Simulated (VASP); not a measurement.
# Timings for AgHg: r²SCAN and HSE06

The system is a crystal of composition AgHg. A run at the HSE06 level (2 atoms, 3×3×3 k mesh) finished in 78 s in VASP, with 1 MPI rank on an Intel Xeon Platinum 8375C (Ice Lake).

Cell: 2 atoms, space group Pm-3m, edges of 3.515 Å, angles of 90°, 21.72 Å³ per atom. Single point with fields on a grid, computed with VASP 6.6.1. Settings: plane waves to 400 eV with PAW (Ag, Hg); a 3×3×3 k mesh; no spin polarisation. HSE06 took 78 s with 1 MPI rank on an Intel Xeon Platinum 8375C (Ice Lake). Result: no gap, pressure −6.7 GPa.

The time of HSE06 includes a first step with PBE, which took 2.9 s.

Another cell: 2 atoms, space group Pm-3m, edges of 3.478 Å, angles of 90°, 21.03 Å³ per atom. Single point with populations, computed with VASP 6.6.1. Settings: plane waves to 550 eV with PAW (Ag, Hg); a 10×10×10 k mesh; noncollinear spin. r²SCAN+SOC took 8.5 min with 1 MPI rank on an Intel Xeon Platinum 8488C (Sapphire Rapids). Result: pressure −3.8 GPa.

The time of r²SCAN+SOC includes a first step with PBE, which took 83 s.

Each step of the HSE06 run was launched with `mpirun -np 1 vasp_std > vasp.out`.

Each time is the wall time of a single run on a host shared with other jobs, which makes it rough. The 3×3×3 mesh is coarse, and a denser one would cost more. The results hold for the settings shown, and need not be converged.
